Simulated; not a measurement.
# GeSi2H5: results and run times by method

GeSi2H5 (SMILES [SiH3][SiH]=[GeH+]) has 8 atoms, and is taken here with a charge of +1 and with spin multiplicity 1. A run at the r²SCAN-D4/def2-SVP level (93 basis functions) needed 1.5 s, on 2 threads of an Intel Xeon Platinum 8259CL (Cascade Lake).

Neighbour distances: Ge–Si 2.49 Å, Si–Si 2.42 Å, Ge–H 1.63 Å, Si–H 1.46 to 1.49 Å. Single points, computed with an electronic-structure code. Each one ran with 2 threads of an Intel Xeon Platinum 8259CL (Cascade Lake).

| Method | Basis | Energy (hartree) | HOMO–LUMO gap (eV) | Wall time | Notes |
| --- | --- | --- | --- | --- | --- |
| r²SCAN-D4 | def2-SVP (93 functions) | −2658.13541 | 2.52 | 1.5 s | no search from other starts |
| HF | STO-3G (41 functions) | −2625.63253 | – | 0.28 s |  |

No ratio is drawn from the two times, since the runs differ in settings.

The r²SCAN-D4/def2-SVP run was launched with `dft run input.yaml --threads 2 --pin off --max-ram 4350MiB --events-out events.jsonl --progress --plain --runs-dir runs`.

Times are wall-clock times, each measured once on a host shared with other jobs, which makes it rough. The times of the program are those of a development build of December 2026. Unless noted, its times include a search for a lower state from other starts. The results hold for the settings shown, and need not be converged.
